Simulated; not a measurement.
How long does r²SCAN take for Ca2Si?

The system is a periodic cell of composition Ca2Si. A relaxation of cell and atoms at the r²SCAN+rVV10 level (6 atoms, 6×6×4 k mesh) finished in 87 s, on 2 threads of an Arm Neoverse V1.

Starting cell: 6 atoms, edges of 5.037, 5.037 and 6.855 Å, angles of 90°, 90° and 119.9°, 25.13 Å³ per atom. Relaxation of cell and atoms, run with an electronic-structure code. Settings: plane waves to 500 eV with PAW; a 6×6×4 k mesh; no spin polarisation. r²SCAN+rVV10 took 87 s on 2 threads of an Arm Neoverse V1. Result: relaxed volume 25.70 Å³/atom, no gap.

Starting cell: 6 atoms, space group P1, edges of 5.102, 4.998 and 6.883 Å, angles of 89.4°, 90.3° and 119.7°, 25.40 Å³ per atom. Relaxation of cell and atoms, run with an electronic-structure code. Further output: fields on a grid. Settings: plane waves to 420 eV with PAW; a 6×6×4 k mesh; no spin polarisation. PBEsol took 88 s on 2 threads of an Arm Neoverse V1. Result: relaxed volume 25.12 Å³/atom, no gap.

The r²SCAN+rVV10 run was launched with:
    dft run input.yaml --threads 2 --pin off --max-ram 2211MiB --backend cpu --events-out ev --progress --plain --runs-dir out

Times are wall-clock times, each measured once on a host shared with other jobs, which makes it rough. The program was a development build of December 2026, and later builds may differ in speed. The results hold for the settings shown, and need not be converged.
